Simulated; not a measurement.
# C3P2: results and run times by method

The system is a crystal of composition C3P2. A run at the r²SCAN level (10 atoms, 12×12×2 k mesh) took 33 s, on 1 thread of an Intel Xeon at 2.5 GHz (Skylake/Cascade Lake).

Cell: 10 atoms, space group P-3m1, edges of 2.828, 2.828 and 18.170 Å, angles of 90°, 90° and 120°, 12.59 Å³ per atom. Single points with forces and stress, computed with an electronic-structure code. Settings: no spin polarisation. Each one ran with 1 thread of an Intel Xeon at 2.5 GHz (Skylake/Cascade Lake).
- PBE (plane waves to 420 eV with PAW; 6×6×1 mesh): 4.0 s; gap 1.54 eV, pressure 0.0 GPa, largest force 0.050 eV/Å
- r²SCAN (plane waves to 500 eV with PAW; 12×12×2 mesh): 33 s; gap 1.72 eV, pressure −1.8 GPa, largest force 0.371 eV/Å

No cost ratio is given, since the runs differ in settings.

The r²SCAN run was launched with `dft run input.yaml --threads 1 --pin off --max-ram 2560MiB --backend cpu --events-out ev --progress --plain --runs-dir out`.

Times are wall-clock times, each measured once on a host shared with other jobs, which makes it rough. The program was a development build of December 2026, and later builds may differ in speed. Gaps are read on the k mesh, which can miss the band edges. Results belong to these settings; their convergence is not shown here.
